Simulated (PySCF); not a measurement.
# Timings for C2H3BrF: LC-ωPBE and B3LYP

C2H3BrF (SMILES FCC=[Br+]) has 7 atoms, and is taken here with a charge of +1 and with spin multiplicity 1. A run at the B3LYP-D3(BJ)/def2-TZVP level (159 basis functions) took 13 s in PySCF, on 1 thread of an Intel Xeon at 2.5 GHz. Every run below took under a minute.

Neighbour distances: C–Br 1.77 Å, C–F 1.34 Å, C–C 1.46 Å, C–H 1.10 to 1.12 Å. Single points, computed with PySCF 2.14.0 (with in-house routines). Settings: density fitting. Each one ran with 1 thread of an Intel Xeon at 2.5 GHz.
- B3LYP-D3(BJ) (def2-TZVP, 159 functions): 13 s; energy −2751.75595 hartree, HOMO–LUMO gap 4.55 eV
- LC-ωPBE (aug-pcseg-1, 132 functions): 27 s; energy −2750.85442 hartree, HOMO–LUMO gap 10.05 eV

No ratio is drawn from the two times, since the runs differ in settings.

Each time is the wall time of a single run on a host shared with other jobs, which makes it rough. The results hold for the settings shown, and need not be converged.
